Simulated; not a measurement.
# MgAl34N36: results and run times by method

The system is a supercell of composition MgAl34N36 with a charge of −4 per cell. A run at the HSE06 level (71 atoms, 1×1×1 shifted k mesh) took 82 s, on 8 threads of an Arm Neoverse V2. Every run below took under five minutes.

Cell: 71 atoms, edges of 9.389, 9.389 and 10.035 Å, angles of 90°, 90° and 120°, 10.79 Å³ per atom. Single points with forces, computed with an electronic-structure code. Settings: a 1×1×1 shifted k mesh; no spin polarisation. Hardware for each run: 8 threads of an Arm Neoverse V2.
- r²SCAN (plane waves to 500 eV with PAW (an earlier set)): 8.4 s; gap 4.48 eV, largest force 0.227 eV/Å
- HSE06 (plane waves to 420 eV with PAW (an earlier set)): 82 s; gap 5.19 eV, largest force 0.248 eV/Å

No ratio is drawn from the two times, since the runs differ in settings.

The HSE06 run was launched with `dft run input.yaml --threads 8 --pin off --max-ram 19783MiB --backend cpu --events-out ev --progress --plain --runs-dir out`.

Times are wall-clock times, each measured once on a host shared with other jobs, which makes it rough. The times of the program are those of a development build of December 2026. Gaps lie between the cell's highest filled and lowest empty level on the k mesh. The 1×1×1 mesh is coarse, and a denser one would cost more. The results hold for the settings shown, and need not be converged.
